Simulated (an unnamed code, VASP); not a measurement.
# RuBr2 at 3 levels of theory: results, times and hardware

The system is a crystal of composition RuBr2.

Cell: 3 atoms, space group Fm-3m, edges of 4.474 Å, angles of 60°, 21.11 Å³ per atom. Single points with populations, computed with VASP 6.6.1. Settings: plane waves to 520 eV with PAW (Br, Ru_pv); a 5×5×5 k mesh; spin-polarised.

| Method | Gap (eV) | Pressure (GPa) | Net moment (μB) | Wall time | Hardware | Notes |
| --- | --- | --- | --- | --- | --- | --- |
| PBE+U | none | 13.5 | 2.00 | 42 s | 1 MPI rank, Intel Xeon Platinum 8375C (Ice Lake) | U = 7 eV on Ru; also fields on a grid |
| PBEsol+U | none | −3.1 | 0.13 | 47 s | 1 MPI rank, Intel Xeon Platinum 8259CL (Cascade Lake) | U = 2 eV on Ru |

No ratio is drawn from the two times, since the runs differ in hardware and settings.

Another cell: 3 atoms, space group Fm-3m, edges of 4.602 Å, angles of 60°, 22.97 Å³ per atom. Single point with forces and stress, run with the unnamed code. Settings: plane waves to 500 eV with PAW; a 5×5×5 k mesh; no spin polarisation. r²SCAN result: no gap, pressure −4.5 GPa.

The r²SCAN run was launched with `dft run input.yaml --threads 1 --pin off --max-ram 2560MiB --backend cpu --events-out ev --progress --plain --runs-dir out`.

Times are wall-clock times, each measured once on a shared host, where other jobs can slow it. The results hold for the settings shown, and need not be converged.
